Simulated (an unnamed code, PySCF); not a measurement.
# How long does CCSD(T) take for C2H6BClO?

C2H6BClO (SMILES COB(C)Cl) has 11 atoms, and is taken here as neutral and with spin multiplicity 1. A run at the CCSD(T)/def2-TZVPP level (250 basis functions) took 2.0 min in the unnamed code, on 4 threads of an Arm Neoverse V2.

Neighbour distances include: B–Cl 1.78 Å, C–O 1.41 Å, B–O 1.34 Å, B–C 1.56 Å. Single points, computed with the unnamed code. Each run used 4 threads of an Arm Neoverse V2.

| Method | Basis | Energy (hartree) | Correlation energy (hartree) | HOMO–LUMO gap (eV) | Dipole (D) | Wall time | Notes |
| --- | --- | --- | --- | --- | --- | --- | --- |
| LDA | def2-TZVPP (250 functions) | −637.21270 | – | 6.22 | – | 1.1 s |  |
| revPBE-D4 | def2-TZVPP (250 functions) | −640.15642 | – | 6.39 | – | 1.7 s |  |
| B97M-V | def2-TZVPP (250 functions) | −640.15090 | – | 7.24 | – | 7.0 s |  |
| r²SCAN-D4 | def2-TZVPP (250 functions) | −640.14459 | – | 7.05 | 3.04 | 3.6 s | also forces |
| BHLYP-D4 | def2-TZVPP (250 functions) | −640.18797 | – | 11.15 | – | 2.2 s |  |
| HSE06-D4 | def2-TZVPP (250 functions) | −639.89873 | – | 7.99 | – | 2.3 s |  |
| PBE0-D4 | def2-TZVPP (250 functions) | −639.91711 | – | 8.78 | – | 2.1 s |  |
| B2PLYP | def2-TZVPP (250 functions) | −639.99718 | – | – | – | 4.0 s | 9 frozen orbitals |
| MP2 | def2-QZVPP (478 functions) | −639.42096 | −0.94072 | – | – | 18 s | 9 frozen orbitals |
| RPA@PBE | def2-TZVPP (250 functions) | −639.84215 | −1.43653 | – | – | 4.1 s | 9 frozen orbitals |
| CCSD(T) | def2-TZVPP (250 functions) | −639.41643 | −0.95743 | – | – | 2.0 min | 9 frozen orbitals |

On like hardware and at like settings, B2PLYP/def2-TZVPP took about 3.6 times as long as LDA/def2-TZVPP, RPA@PBE/def2-TZVPP about 3.7 times and CCSD(T)/def2-TZVPP about 110 times. No ratio to LDA/def2-TZVPP is drawn for r²SCAN-D4/def2-TZVPP or MP2/def2-QZVPP, since the runs differ in settings.

Another geometry was used too. Neighbour distances include: B–Cl 1.78 Å, C–O 1.40 Å, B–O 1.34 Å, B–C 1.57 Å. NMR calculations, run with PySCF 2.14.0 (with in-house routines). Settings: pcSseg-2 (271 functions); density fitting. Hardware for each run: 1 thread of an Arm Neoverse V2.

| Method | Mean C shielding (ppm) | Mean H shielding (ppm) | HOMO–LUMO gap (eV) |
| --- | --- | --- | --- |
| PBE | 149.3 | 28.89 | 6.28 |
| B3LYP | 149.6 | 29.13 | 8.21 |

The CCSD(T)/def2-TZVPP run was launched with `dft run in.yaml --threads 4 --pin off --events-out ev --progress --plain --max-ram 10444MiB`.

Each time is the wall time of a single run on a shared host, where other jobs can slow it. The unnamed code was a development build of December 2026, and later builds may differ in speed. Unless noted, its times include a search for a lower state from other starts. The results hold for the settings shown, and need not be converged.
